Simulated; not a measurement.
How long does CCSD(T) take for C5H10AlF?

C5H10AlF (SMILES C[CH]1CC[CH2][Al]1[F]) has 17 atoms, and is taken here as neutral and with spin multiplicity 1. A run at the CCSD(T)/def2-SVP level (152 basis functions) needed 32 s, on 4 threads of an Arm Neoverse V1.

Neighbour distances: Al–F 1.67 Å, Al–C 1.96 Å, C–C 1.53 to 1.55 Å, C–H 1.10 to 1.11 Å. Single points, computed with an electronic-structure code. Each one ran with 4 threads of an Arm Neoverse V1.

Method   Basis                       Energy (hartree)  Correlation energy (hartree)  Wall time  Notes
MP2      def2-TZVPP (368 functions)  −537.90699        −1.19210                      9.6 s      11 frozen orbitals
CCSD(T)  def2-SVP (152 functions)    −537.34768        −1.05457                      32 s       11 frozen orbitals

No ratio is drawn from the two times, since the runs differ in settings.

Another geometry was used too. Neighbour distances: Al–F 1.65 Å, Al–C 2.00 to 2.02 Å, C–C 1.53 to 1.54 Å, C–H 1.09 to 1.10 Å. Single point, run with an electronic-structure code. Settings: def2-SVP (152 functions); no search from other starts. r²SCAN-D4 took 2.5 s on 4 threads of an Arm Neoverse V1. Result: energy −538.40812 hartree.

The CCSD(T)/def2-SVP run was launched with:
    dft run input.yaml --threads 4 --pin off --max-ram 7830MiB --events-out events.jsonl --progress --plain --runs-dir runs

Times are wall-clock times, each measured once on a shared host, where other jobs can slow it. The times of the program are those of a development build of December 2026. Unless noted, its times include a search for a lower state from other starts. Results belong to these settings; their convergence is not shown here.
